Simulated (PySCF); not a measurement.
# How long does TPSSh take for C4H2Pb?

C4H2Pb has 7 atoms, and is taken here with a charge of +2 and with spin multiplicity 1. A run at the TPSSh level (92 basis functions) needed 7.7 s in PySCF, on 2 threads of an Arm Neoverse N1, building on an earlier run.

Neighbour distances: Pb–C 1.99 Å, C–C 1.22 Å, C–H 1.09 Å. Single points with forces, run with PySCF 2.14.0. Settings: Pb def2-SVP with ECP60, C def2-SVP, H def2-SVP (92 functions); density fitting; started from an earlier run. Each run used 2 threads of an Arm Neoverse N1.

| Method | Energy (hartree) | HOMO–LUMO gap (eV) | Wall time |
| --- | --- | --- | --- |
| BP86 | −345.53014 | 3.35 | 5.7 s |
| r²SCAN | −345.37118 | 3.73 | 7.8 s |
| HF | −343.40635 | 10.72 | 2.2 s |
| TPSSh | −345.34359 | 4.22 | 7.7 s |

No ratio to BP86 is drawn for r²SCAN or TPSSh, because of a start from an earlier run.

The TPSSh run was launched with `OMP_NUM_THREADS=2 python run.py`.

Times are wall-clock times, each measured once on a shared host, where other jobs can slow it. The results hold for the settings shown, and need not be converged.
